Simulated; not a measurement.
# The cost of calculations on FeSbAs

The system is a crystal of composition FeSbAs. A run at the r²SCAN level (6 atoms, 12×6×6 k mesh) finished in 1.9 min, on 1 thread of an Intel Xeon at 2.6 GHz (Ice Lake). Every run below took under five minutes.

Cell: 6 atoms, space group Pmn2_1, edges of 3.051, 5.563 and 6.267 Å, angles of 90°, 17.73 Å³ per atom. Single points with forces and stress, run with an electronic-structure code. Settings: a 12×6×6 k mesh; no spin polarisation.
- PBE (plane waves to 420 eV with PAW; also populations): 82 s on 1 thread of an Arm Neoverse V1; gap 0.03 eV, pressure −0.2 GPa, largest force 0.038 eV/Å
- r²SCAN (plane waves to 500 eV with PAW): 1.9 min on 1 thread of an Intel Xeon at 2.6 GHz (Ice Lake); gap 0.22 eV, pressure −2.5 GPa, largest force 0.274 eV/Å

No ratio is drawn from the two times, since the runs differ in hardware and settings.

The r²SCAN run was launched with `dft run input.yaml --threads 1 --pin off --max-ram 2560MiB --backend cpu --events-out ev --progress --plain --runs-dir out`.

Each time is the wall time of a single run on a host shared with other jobs, which makes it rough. The program was a development build of December 2026, and later builds may differ in speed. Gaps are read on the k mesh, which can miss the band edges. Results belong to these settings; their convergence is not shown here.
